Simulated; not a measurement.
# Timings for GeHTeOCl: HF and r²SCAN

GeHTeOCl has 5 atoms, and is taken here as neutral and with spin multiplicity 1. A run at the r²SCAN-D4/def2-SVP level (95 basis functions) took 5.4 s, on 1 thread of an Intel Xeon at 2.5 GHz (Skylake/Cascade Lake). Every run below took under ten seconds.

Neighbour distances: Te–Cl 2.36 Å, Ge–Cl 2.77 Å, Ge–O 1.59 Å, Te–H 1.64 Å. Single points, computed with an electronic-structure code. Each one ran with 1 thread of an Intel Xeon at 2.5 GHz (Skylake/Cascade Lake).
- r²SCAN-D4 (def2-SVP, 95 functions; no search from other starts; core potential): 5.4 s; energy −2880.61847 hartree
- HF (STO-3G, 60 functions): 2.6 s; energy −9127.85441 hartree

No ratio is drawn from the two times, since the runs differ in settings.

The r²SCAN-D4/def2-SVP run was launched with `dft run input.yaml --threads 1 --pin off --max-ram 2610MiB --events-out events.jsonl --progress --plain --runs-dir runs`.

Times are wall-clock times, each measured once on a shared host, where other jobs can slow it. The times of the program are those of a development build of December 2026. Unless noted, its times include a search for a lower state from other starts. The results hold for the settings shown, and need not be converged.
